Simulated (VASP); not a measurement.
# Timings for Zr4C4: PBE and r²SCAN

The system is a slab of composition Zr4C4. A run at the r²SCAN level (8 atoms, 12×12×1 k mesh) finished in 25 min in VASP, with 1 MPI rank on an Intel Xeon (Emerald Rapids).

Starting cell: 8 atoms, edges of 3.330, 3.330 and 21.063 Å, angles of 90°. Relaxation of the atoms, run with VASP 6.6.1. Settings: plane waves to 520 eV with PAW (C, Zr_sv); a 12×12×1 k mesh; no spin polarisation. PBE took 27 min with 1 MPI rank on an AMD EPYC (Zen 5). Result: no gap.

Another structure of this composition: 8 atoms, edges of 3.332, 3.332 and 21.067 Å, angles of 90°. Single point with forces, stress and fields on a grid, run with VASP 6.6.1. Settings: plane waves to 580 eV with PAW (C, Zr_sv); a 12×12×1 k mesh; no spin polarisation. r²SCAN took 25 min with 1 MPI rank on an Intel Xeon (Emerald Rapids). Result: no gap, largest force 0.010 eV/Å.

The time of r²SCAN includes a first step with PBE, which took 7.1 min.

Each step of the r²SCAN run was launched with `mpirun -np 1 vasp_std > vasp.out`.

Times are wall-clock times, each measured once on a shared host, where other jobs can slow it. The results hold for the settings shown, and need not be converged.
